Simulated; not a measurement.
# The cost of calculations on Si48C47Te

The system is a supercell of composition Si48C47Te with a charge of +2 per cell. A run at the HSE06 level (96 atoms, 1×1×1 shifted k mesh) needed 54 s, on one NVIDIA H100 GPU and 2 threads of an AMD EPYC 7R13 (Zen 3). Every run below took under a minute.

Cell: 96 atoms, edges of 9.234, 10.663 and 10.076 Å, angles of 90°, 10.33 Å³ per atom. Single points with forces, populations and analysis of states, computed with an electronic-structure code. Settings: a 1×1×1 shifted k mesh; no spin polarisation; symmetry off. Hardware for each run: one NVIDIA H100 GPU and 2 threads of an AMD EPYC 7R13 (Zen 3).
- r²SCAN (plane waves to 500 eV with PAW; also fields on a grid): 15 s; gap 2.78 eV, largest force 0.279 eV/Å
- HSE06 (plane waves to 420 eV with PAW): 54 s; largest force 0.224 eV/Å

No cost ratio is given, since the runs differ in settings. At one k point in this cell, the results of HSE06 may be off.

The HSE06 run was launched with `dft run in.yaml --threads 2 --pin off --max-ram 30400MiB --runs-dir r --events-out ev --progress --plain --backend cuda --devices 0, --max-vram 18GiB`.

Times are wall-clock times, each measured once on a host shared with other jobs, which makes it rough. Other jobs may have used the GPU too. The program was a development build of December 2026, and later builds may differ in speed. Gaps lie between the cell's highest filled and lowest empty level on the k mesh. The results hold for the settings shown, and need not be converged.
